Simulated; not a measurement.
# Timings for YbIr3N4: PBE and r²SCAN

The system is a crystal of composition YbIr3N4. A run at the r²SCAN level (16 atoms, 6×6×6 k mesh) needed 57 s, on 1 thread of an Intel Xeon Platinum 8375C (Ice Lake). Every run below took under a minute.

Cell: 16 atoms, space group Pm-3n, edges of 5.707 Å, angles of 90°, 11.61 Å³ per atom. Single points with forces and stress, computed with an electronic-structure code. Settings: no spin polarisation. Each run used 1 thread of an Intel Xeon Platinum 8375C (Ice Lake).
- PBE (plane waves to 420 eV with PAW; 4×4×4 mesh): 12 s; no gap, pressure 0.4 GPa
- r²SCAN (plane waves to 500 eV with PAW; 6×6×6 mesh): 57 s; no gap, pressure −4.9 GPa

No ratio is drawn from the two times, since the runs differ in settings.

The r²SCAN run was launched with `dft run input.yaml --threads 1 --pin off --max-ram 2560MiB --backend cpu --events-out ev --progress --plain --runs-dir out`.

Times are wall-clock times, each measured once on a host shared with other jobs, which makes it rough. The times of the program are those of a development build of December 2026. The results hold for the settings shown, and need not be converged.
